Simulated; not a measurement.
WAuN2: results and run times by method

The system is a crystal of composition WAuN2. A run at the r²SCAN level (8 atoms, 12×12×4 k mesh) took 31 s, on 1 thread of an Intel Xeon Platinum 8259CL (Cascade Lake).

Cell: 8 atoms, space group P6_3/mmc, edges of 2.954, 2.954 and 13.024 Å, angles of 90°, 90° and 120°, 12.31 Å³ per atom. Single points with forces and stress, computed with an electronic-structure code. Settings: no spin polarisation. Hardware for each run: 1 thread of an Intel Xeon Platinum 8259CL (Cascade Lake).

Method  Basis        k mesh   Gap (eV)  Pressure (GPa)  Largest force (eV/Å)  Wall time
PBE     PAW, 420 eV  12×12×2  none      0.1             0.075                 9.9 s
r²SCAN  PAW, 500 eV  12×12×4  none      −4.8            0.152                 31 s

No cost ratio is given, since the runs differ in settings.

The r²SCAN run was launched with:
    dft run input.yaml --threads 1 --pin off --max-ram 2560MiB --backend cpu --events-out ev --progress --plain --runs-dir out

Each time is the wall time of a single run on a shared host, where other jobs can slow it. The times of the program are those of a development build of December 2026. Results belong to these settings; their convergence is not shown here.
